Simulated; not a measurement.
The cost of calculations on C2H8AlN

C2H8AlN (SMILES CC[NH][AlH2]) has 12 atoms, and is taken here as neutral and with spin multiplicity 1. A run at the CCSD(T)/def2-TZVPP level (247 basis functions) took 10 min, on 2 threads of an Arm Neoverse V1.

Neighbour distances include: Al–N 1.77 Å, C–N 1.45 Å, C–C 1.52 Å, Al–H 1.58 Å. Single points, run with an electronic-structure code. Each run used 2 threads of an Arm Neoverse V1.

Method      Basis                        Energy (hartree)  Correlation energy (hartree)  HOMO–LUMO gap (eV)  Dipole (D)  Wall time  Notes
LDA         def2-TZVPP (247 functions)   −375.99588        –                             4.19                –           1.9 s
revPBE-D4   def2-TZVPP (247 functions)   −378.20944        –                             4.26                –           3.1 s
B97M-V      def2-TZVPP (247 functions)   −378.22474        –                             4.67                –           15 s
r²SCAN-D4   def2-TZVPP (247 functions)   −378.17341        –                             4.79                1.35        8.0 s      also forces
HSE06-D4    def2-TZVPP (247 functions)   −377.99269        –                             5.46                –           5.5 s
PBE0-D4     def2-TZVPP (247 functions)   −378.00763        –                             6.22                –           4.5 s
r²SCANh-D4  def2-TZVPP (247 functions)   −378.16628        –                             5.51                –           8.0 s
PBE-QIDH    def2-TZVPP (247 functions)   −377.89706        –                             –                   –           9.0 s      8 frozen orbitals
MP2         aug-cc-pVDZ (168 functions)  −377.36471        −0.57437                      –                   –           2.6 s      no frozen orbitals; density fitting; also forces
RPA@PBE     def2-TZVPP (247 functions)   −377.91822        −1.12291                      –                   –           9.0 s      8 frozen orbitals
CCSD(T)     def2-TZVPP (247 functions)   −377.56315        −0.72308                      –                   –           10 min     8 frozen orbitals

At the same numerical settings on the same kind of machine, PBE-QIDH/def2-TZVPP took about 4.7 times as long as LDA/def2-TZVPP, RPA@PBE/def2-TZVPP about 4.7 times and CCSD(T)/def2-TZVPP about 320 times. No ratio to LDA/def2-TZVPP is drawn for r²SCAN-D4/def2-TZVPP or MP2/aug-cc-pVDZ, since the runs differ in settings.

The CCSD(T)/def2-TZVPP run was launched with:
    dft run in.yaml --threads 2 --pin off --events-out ev --progress --plain --max-ram 4352MiB

Each time is the wall time of a single run on a host shared with other jobs, which makes it rough. The times of the program are those of a development build of December 2026. Unless noted, its times include a search for a lower state from other starts. Results belong to these settings; their convergence is not shown here.
